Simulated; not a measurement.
# CH2SeZn: results and run times by method

CH2SeZn has 5 atoms, and is taken here as neutral and with spin multiplicity 1. A run at the r²SCAN-D4/def2-SVP level (87 basis functions) finished in 5.4 s, on 1 thread of an AMD EPYC (Zen 3).

Neighbour distances: C–Se 1.85 Å, Zn–C 2.10 Å, Se–H 1.46 Å, C–H 1.11 Å. Single points, run with an electronic-structure code. Each one ran with 1 thread of an AMD EPYC (Zen 3).

| Method | Basis | Energy (hartree) | Wall time | Notes |
| --- | --- | --- | --- | --- |
| r²SCAN-D4 | def2-SVP (87 functions) | −4219.52159 | 5.4 s | no search from other starts |
| HF | STO-3G (43 functions) | −4169.25109 | 11 s |  |

No cost ratio is given, since the runs differ in settings. A busy host probably lengthened the run of HF/STO-3G.

The r²SCAN-D4/def2-SVP run was launched with `dft run input.yaml --threads 1 --pin off --max-ram 2610MiB --events-out events.jsonl --progress --plain --runs-dir runs`.

Times are wall-clock times, each measured once on a shared host, where other jobs can slow it. The times of the program are those of a development build of December 2026. Unless noted, its times include a search for a lower state from other starts. The results hold for the settings shown, and need not be converged.
